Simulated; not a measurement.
# AlH3SeO at 3 levels of theory: results, times and hardware

AlH3SeO has 6 atoms, and is taken here as neutral and with spin multiplicity 1. A run at the CCSD(T)/def2-TZVPP level (163 basis functions) finished in 54 s, on 2 threads of an Intel Xeon at 2.5 GHz (Skylake/Cascade Lake).

Neighbour distances: Al–Se 2.19 Å, Al–O 1.94 Å, Al–H 1.54 Å, O–H 0.97 Å. Single points, run with an electronic-structure code. Hardware for each run: 2 threads of an Intel Xeon at 2.5 GHz (Skylake/Cascade Lake).

| Method | Basis | Energy (hartree) | Wall time | Notes |
| --- | --- | --- | --- | --- |
| r²SCAN-D4 | def2-SVP (79 functions) | −2720.56216 | 2.3 s | no search from other starts |
| HF | STO-3G (35 functions) | −2688.16265 | 0.58 s |  |

No cost ratio is given, since the runs differ in settings.

Another geometry was used too. Neighbour distances: Al–Se 2.16 Å, Al–O 1.96 Å, Al–H 1.58 Å, O–H 0.97 to 0.98 Å. Single point, computed with an electronic-structure code. Settings: def2-TZVPP (163 functions). CCSD(T) (15 frozen orbitals) took 54 s on 2 threads of an Intel Xeon at 2.5 GHz (Skylake/Cascade Lake). Result: energy −2719.11066 hartree, correlation energy −0.63823 hartree.

The CCSD(T)/def2-TZVPP run was launched with `dft run input.yaml --threads 2 --pin off --max-ram 4350MiB --events-out events.jsonl --progress --plain --runs-dir runs`.

Each time is the wall time of a single run on a host shared with other jobs, which makes it rough. The program was a development build of December 2026, and later builds may differ in speed. Unless noted, its times include a search for a lower state from other starts. The results hold for the settings shown, and need not be converged.
